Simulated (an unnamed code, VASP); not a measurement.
# What PBE and G₀W₀@PBE cost for KCl

The system is a crystal of composition KCl. A run at the G₀W₀@PBE level (4 atoms, 6×6×2 k mesh) took 11 min in the unnamed code, on 2 threads of an Arm Neoverse V1.

Cell: 4 atoms, space group P6_3/mmc, edges of 4.340, 4.340 and 7.636 Å, angles of 90°, 90° and 120°, 31.14 Å³ per atom. Single points, run with the unnamed code. Settings: no spin polarisation.

| Method | Basis | k mesh | Gap (eV) | Pressure (GPa) | Wall time | Hardware | Notes |
| --- | --- | --- | --- | --- | --- | --- | --- |
| PBE | PAW, 420 eV | 6×6×2 | 5.13 | 0.8 | 1.3 s | 4 threads, Arm Neoverse N1 | also forces and stress |
| r²SCAN | PAW, 500 eV | 6×6×4 | 5.76 | 0.0 | 3.6 s | 2 threads, Arm Neoverse V2 | also forces and stress |
| HSE06 | PAW, 420 eV | 6×6×2 | 6.44 | 0.5 | 27 s | 4 threads, Arm Neoverse N1 | also forces and stress |
| PBE0 | PAW, 420 eV | 6×6×2 | 7.17 | 0.5 | 4.5 min | 2 threads, Intel Xeon at 2.5 GHz (Skylake/Cascade Lake) | also forces, stress and bands on a path |
| G₀W₀@PBE | PAW, 420 eV | 6×6×2 | 7.85 | – | 11 min | 2 threads, Arm Neoverse V1 | 468 empty bands; screening to 140 eV; contour deformation |

With matching settings and hardware, HSE06 took about 21 times as long as PBE. No ratio to PBE is drawn for r²SCAN, PBE0 or G₀W₀@PBE, since the runs differ in hardware and settings. From PBE to HSE06 the gap goes from 5.13 to 6.44 eV. The 7.85 eV of G₀W₀@PBE is a quasiparticle gap; its starting point has 5.13 eV.

Starting cell: 4 atoms, space group P6_3/mmc, edges of 5.392, 5.392 and 6.321 Å, angles of 90°, 90° and 120°, 39.79 Å³ per atom. Relaxations of cell and atoms, computed with VASP 6.6.1. Settings: plane waves to 600 eV with PAW (Cl, K_sv); a 6×6×4 k mesh; no spin polarisation.

| Method | Relaxed volume (Å³/atom) | Gap (eV) |
| --- | --- | --- |
| LDA | 35.01 | 4.59 |
| r²SCAN | 38.67 | 5.35 |

The cell relaxes to 38.67 Å³ per atom with r²SCAN, against 35.01 with LDA.

Starting cell: 4 atoms, space group P6_3/mmc, edges of 4.340, 4.340 and 7.636 Å, angles of 90°, 90° and 120°, 31.14 Å³ per atom. Relaxation of cell and atoms, run with the unnamed code. Settings: plane waves to 420 eV with PAW; a 6×6×2 k mesh; no spin polarisation. HSE06 took 4.2 min on 2 threads of an Intel Xeon at 2.5 GHz (Skylake/Cascade Lake). Result: relaxed volume 31.97 Å³/atom, gap 6.35 eV.

The G₀W₀@PBE run was launched with `dft run input.yaml --threads 2 --pin off --max-ram 3686MiB --backend cpu --events-out ev --progress --plain --runs-dir out`.

Each time is the wall time of a single run on a host shared with other jobs, which makes it rough. The times of the unnamed code are those of a development build of December 2026. Gaps are read on the k mesh, which can miss the band edges. Results belong to these settings; their convergence is not shown here.
